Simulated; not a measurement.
# C2H6Fe: results and run times by method

C2H6Fe has 9 atoms, and is taken here with a charge of −1 and with spin multiplicity 6, which need not be its ground state. A run at the PBE0-D4/def2-TZVPD level (176 basis functions) took 46 s, on 2 threads of an Arm Neoverse V1. Every run below took under five minutes.

Neighbour distances: Fe–C 2.03 Å, C–H 1.10 Å. Single points, computed with an electronic-structure code. Settings: def2-TZVPD (176 functions); unrestricted; no search from other starts. Hardware for each run: 2 threads of an Arm Neoverse V1.
- PBE-D4 (started from an earlier run): 21 s; energy −1343.14649 hartree
- r²SCAN-D4 (started from an earlier run): 65 s; energy −1343.43100 hartree
- PBE0-D4: 46 s; energy −1343.17950 hartree

No ratio to PBE-D4 is drawn for r²SCAN-D4 or PBE0-D4, because of different settings or a start from an earlier run. The highest filled level lies above zero in at least one run, where the extra charge is then held only by the finite basis.

The PBE0-D4 run was launched with `dft run in.yaml --threads 2 --pin off --events-out ev --progress --plain --max-ram 4352MiB`.

Times are wall-clock times, each measured once on a shared host, where other jobs can slow it. The times of the program are those of a development build of December 2026. The results hold for the settings shown, and need not be converged.
